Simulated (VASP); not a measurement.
What PBE and HSE06 cost for K16HBr15

The system is a supercell of composition K16HBr15. A run at the HSE06 level (32 atoms, 1×1×1 k mesh) finished in 7.4 min in VASP, on one NVIDIA H100 GPU and 1 MPI rank on an AMD EPYC 7R13 (Zen 3).

Cell: 32 atoms, edges of 11.606 Å, angles of 109.5°, 37.61 Å³ per atom. Single point with forces and stress, run with VASP 6.6.1. Settings: plane waves to 520 eV with PAW (Br, H, K_sv); a 1×1×1 k mesh; no spin polarisation. HSE06 (PRECFOCK = Fast) took 7.4 min on one NVIDIA H100 GPU and 1 MPI rank on an AMD EPYC 7R13 (Zen 3). Result: gap 4.05 eV, pressure −0.4 GPa, largest force 0.010 eV/Å.

The time of HSE06 includes a first step with PBE, which took 89 s.

Another structure of this composition, at the start: 32 atoms, edges of 11.603 Å, angles of 109.5°, 37.58 Å³ per atom. Relaxation of the atoms, run with VASP 6.6.1. Settings: plane waves to 520 eV with PAW (Br, H, K_sv); a 2×2×2 shifted k mesh; no spin polarisation. PBE took 19 min with 8 MPI ranks on an Intel Xeon Platinum 8259CL (Cascade Lake). Result: gap 3.43 eV.

Each step of the HSE06 run was launched with:
    mpirun -np 1 vasp_gam > vasp.out

Times are wall-clock times, each measured once on a shared host, where other jobs can slow it. Other jobs may have used the GPU too. Gaps lie between the cell's highest filled and lowest empty level on the k mesh. Results belong to these settings; their convergence is not shown here.
